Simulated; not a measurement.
# How long does MP2 take for B8P8?

B8P8 has 16 atoms, and is taken here as neutral and with spin multiplicity 1. A run at the MP2/def2-SVP level (256 basis functions) finished in 13 s, on 4 threads of an Arm Neoverse V2, building on an earlier run.

Neighbour distances: P–P 2.25 to 2.34 Å, B–P 1.82 to 2.07 Å, B–B 1.54 to 2.01 Å. Single points, run with an electronic-structure code. Settings: def2-SVP (256 functions); no search from other starts; started from an earlier run. Hardware for each run: 4 threads of an Arm Neoverse V2.

| Method | Energy (hartree) | Correlation energy (hartree) | HOMO–LUMO gap (eV) | Dipole (D) | Wall time | Notes |
| --- | --- | --- | --- | --- | --- | --- |
| PBE-D4 | −2927.17677 | – | 1.11 | – | 8.0 s |  |
| r²SCAN-D4 | −2928.34453 | – | 1.27 | 1.51 | 19 s | also forces |
| PBE0-D4 | −2927.40362 | – | 2.43 | – | 13 s |  |
| MP2 | −2923.86586 | −1.68810 | – | – | 13 s | 48 frozen orbitals |

No ratio to PBE-D4 is drawn for r²SCAN-D4, PBE0-D4 or MP2, because of different settings or a start from an earlier run.

The MP2 run was launched with `dft run in.yaml --threads 4 --pin off --events-out ev --progress --plain --max-ram 6963MiB`.

Times are wall-clock times, each measured once on a host shared with other jobs, which makes it rough. The times of the program are those of a development build of December 2026. The results hold for the settings shown, and need not be converged.
